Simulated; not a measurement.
# Timings for AlSi31H: PBE, HSE06 and more

The system is a supercell of composition AlSi31H with a charge of +1 per cell. A run at the HSE06 level (33 atoms, 1×1×1 shifted k mesh) finished in 22 s, on 8 threads of an Intel Xeon 6975P-C (Granite Rapids), building on an earlier run.

Cell: 33 atoms, edges of 9.474 Å, angles of 109.5°, 19.84 Å³ per atom. Single points with forces, run with an electronic-structure code. Settings: a 1×1×1 shifted k mesh; spin-polarised; total moment held. Hardware for each run: 8 threads of an Intel Xeon 6975P-C (Granite Rapids).
- PBE (plane waves to 550 eV with PAW (an earlier set)): 3.7 s; gap 0.14 eV, largest force 0.021 eV/Å, net moment 1.00 μB
- r²SCAN (plane waves to 500 eV with PAW (an earlier set)): 6.4 s; gap 0.22 eV, largest force 0.165 eV/Å, net moment 1.00 μB
- HSE06 (plane waves to 420 eV with PAW (an earlier set); started from an earlier run; also populations, field gradients and analysis of states): 22 s; largest force 0.178 eV/Å

No ratio to PBE is drawn for r²SCAN or HSE06, since the runs differ in settings. At one k point in this cell, the results of HSE06 may be off.

The HSE06 run was launched with `dft run input.yaml --threads 8 --pin off --max-ram 18841MiB --backend cpu --events-out ev --progress --plain --runs-dir out`.

Times are wall-clock times, each measured once on a shared host, where other jobs can slow it. The program was a development build of December 2026, and later builds may differ in speed. With spin, its times can include a search for a lower state. Gaps lie between the cell's highest filled and lowest empty level on the k mesh. The 1×1×1 mesh is coarse, and a denser one would cost more. The results hold for the settings shown, and need not be converged.
